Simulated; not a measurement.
# What PBEsol and r²SCAN cost for CsIn

The system is a crystal of composition CsIn. A relaxation of cell and atoms at the r²SCAN level (4 atoms, 8×8×8 k mesh) finished in 58 s, on 1 thread of an Arm Neoverse V2.

Starting cell: 4 atoms, space group Fd-3m, edges of 6.184 Å, angles of 60°, 41.80 Å³ per atom. Relaxation of cell and atoms, run with an electronic-structure code. Settings: plane waves to 500 eV with PAW; an 8×8×8 k mesh; no spin polarisation. r²SCAN took 58 s on 1 thread of an Arm Neoverse V2. Result: relaxed volume 39.64 Å³/atom, no gap.

Starting cell: 4 atoms, space group Fd-3m, edges of 6.137 Å, angles of 60°, 40.85 Å³ per atom. Relaxation of cell and atoms, run with an electronic-structure code. Settings: plane waves to 420 eV with PAW; an 8×8×8 k mesh; no spin polarisation. PBEsol took 45 s on 1 thread of an Arm Neoverse V1. Result: relaxed volume 37.00 Å³/atom, no gap.

The r²SCAN run was launched with `dft run input.yaml --threads 1 --pin off --max-ram 2560MiB --backend cpu --events-out ev --progress --plain --runs-dir out`.

Each time is the wall time of a single run on a shared host, where other jobs can slow it. The times of the program are those of a development build of December 2026. The results hold for the settings shown, and need not be converged.
